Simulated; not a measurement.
# Timings for CH5FOSn: r²SCAN and PBE0

CH5FOSn (SMILES [CH3][Sn-]([OH2+])[F]) has 9 atoms, and is taken here as neutral and with spin multiplicity 3, which need not be its ground state. A run at the PBE0/def2-TZVPD level (218 basis functions) finished in 48 s, on 1 thread of an AMD EPYC (Zen 3). Every run below took under a minute.

Neighbour distances include: Sn–F 2.05 Å, Sn–O 2.44 Å, Sn–C 2.23 Å, O–H 0.97 to 0.99 Å. Single point, computed with an electronic-structure code. Settings: def2-TZVPD (218 functions); unrestricted; core potential. PBE0 took 48 s on 1 thread of an AMD EPYC (Zen 3). Result: energy −430.30484 hartree.

Another geometry was used too. Neighbour distances include: Sn–F 2.11 Å, Sn–O 2.55 Å, Sn–C 2.29 Å, O–H 0.96 to 0.97 Å. Single point, run with an electronic-structure code. Settings: def2-SVP (93 functions); unrestricted; no search from other starts; core potential. r²SCAN-D4 took 15 s on 1 thread of an AMD EPYC (Zen 3). Result: energy −430.21715 hartree.

The PBE0/def2-TZVPD run was launched with `dft run input.yaml --threads 1 --pin off --max-ram 2610MiB --events-out events.jsonl --progress --plain --runs-dir runs`.

Each time is the wall time of a single run on a shared host, where other jobs can slow it. The program was a development build of December 2026, and later builds may differ in speed. Unless noted, its times include a search for a lower state from other starts. Results belong to these settings; their convergence is not shown here.
